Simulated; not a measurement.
# Lu4La2O9: results and run times by method

The system is a crystal of composition Lu4La2O9. A run at the HSE06 level (15 atoms, 4×4×2 k mesh) took 2.7 min, on one NVIDIA H100 GPU and 2 threads of an AMD EPYC 7R13 (Zen 3). Every run below took under five minutes.

Cell: 15 atoms, space group Cm, edges of 7.271, 7.271 and 8.683 Å, angles of 100.1°, 100.1° and 27.9°, 14.11 Å³ per atom. Single points with forces, stress and bands on a path, run with an electronic-structure code. Settings: no spin polarisation. Hardware for each run: one NVIDIA H100 GPU and 2 threads of an AMD EPYC 7R13 (Zen 3).

| Method | Basis | k mesh | Gap (eV) | Pressure (GPa) | Largest force (eV/Å) | Wall time | Notes |
| --- | --- | --- | --- | --- | --- | --- | --- |
| PBE | PAW, 420 eV | 8×8×4 | 3.54 | 3.1 | 0.144 | 27 s |  |
| r²SCAN | PAW, 500 eV | 8×8×4 | 3.99 | 0.0 | 0.003 | 25 s |  |
| HSE06 | PAW, 420 eV | 4×4×2 | 5.08 | 0.5 | 0.226 | 2.7 min |  |
| PBE0 | PAW, 420 eV | 4×4×2 | 5.83 | 0.5 | 0.219 | 3.0 min | also fields on a grid |

No ratio to PBE is drawn for r²SCAN, HSE06 or PBE0, since the runs differ in settings.

Starting cell: 15 atoms, space group Cm, edges of 7.340, 7.340 and 8.737 Å, angles of 100.3°, 100.3° and 27.9°, 14.42 Å³ per atom. Relaxation of cell and atoms, run with an electronic-structure code. Settings: plane waves to 500 eV with PAW; a 6×6×4 k mesh; no spin polarisation. r²SCAN took 72 s on one NVIDIA H100 GPU and 2 threads of an AMD EPYC 7R13 (Zen 3). Result: relaxed volume 14.11 Å³/atom, gap 3.99 eV.

Times are wall-clock times, each measured once on a shared host, where other jobs can slow it. Other jobs may have used the GPU too. The program was a development build of December 2026, and later builds may differ in speed. Gaps are read on the k mesh, which can miss the band edges. Results belong to these settings; their convergence is not shown here.
